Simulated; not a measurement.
C2H6FInSi: results and run times by method

C2H6FInSi has 11 atoms, and is taken here as neutral and with spin multiplicity 1. A run at the r²SCAN-D4/def2-SVP level (116 basis functions) finished in 2.7 s, on 2 threads of an Arm Neoverse V1. Every run below took under ten seconds.

Neighbour distances include: In–Si 2.86 Å, In–F 2.16 Å, Si–C 1.93 Å, C–C 1.52 Å. Single points, run with an electronic-structure code. Each one ran with 2 threads of an Arm Neoverse V1.

Method     Basis                     Energy (hartree)  Wall time  Notes
r²SCAN-D4  def2-SVP (116 functions)  −659.02820        2.7 s      no search from other starts; core potential
HF         STO-3G (57 functions)     −6144.73587       0.60 s

No ratio is drawn from the two times, since the runs differ in settings.

The r²SCAN-D4/def2-SVP run was launched with:
    dft run input.yaml --threads 2 --pin off --max-ram 4350MiB --events-out events.jsonl --progress --plain --runs-dir runs

Times are wall-clock times, each measured once on a shared host, where other jobs can slow it. The times of the program are those of a development build of December 2026. Unless noted, its times include a search for a lower state from other starts. The results hold for the settings shown, and need not be converged.
